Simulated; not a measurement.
# W2AlSi3 at 3 levels of theory: results, times and hardware

The system is a crystal of composition W2AlSi3. A run at the r²SCAN level (6 atoms, 12×12×6 k mesh) finished in 4.1 min, on 1 thread of an Arm Neoverse V2. Every run below took under five minutes.

Cell: 6 atoms, space group P4mm, edges of 3.230, 3.230 and 8.098 Å, angles of 90°, 14.08 Å³ per atom. Single points with forces, stress, bands on a path, DOS, Bader charges, populations and fields on a grid, computed with an electronic-structure code. Settings: a 12×12×6 k mesh; no spin polarisation. Each one ran with 1 thread of an Arm Neoverse V2.

| Method | Basis | Gap (eV) | Pressure (GPa) | Largest force (eV/Å) | Wall time |
| --- | --- | --- | --- | --- | --- |
| LDA | PAW, 420 eV | none | −8.4 | 0.161 | 2.7 min |
| PBE | PAW, 420 eV | none | 0.0 | 0.002 | 2.7 min |
| r²SCAN | PAW, 500 eV | none | −4.1 | 0.098 | 4.1 min |

No ratio to PBE is drawn for r²SCAN, since the runs differ in settings.

The r²SCAN run was launched with `dft run input.yaml --threads 1 --pin off --max-ram 2560MiB --backend cpu --events-out ev --progress --plain --runs-dir out`.

Each time is the wall time of a single run on a shared host, where other jobs can slow it. The times of the program are those of a development build of December 2026. The results hold for the settings shown, and need not be converged.
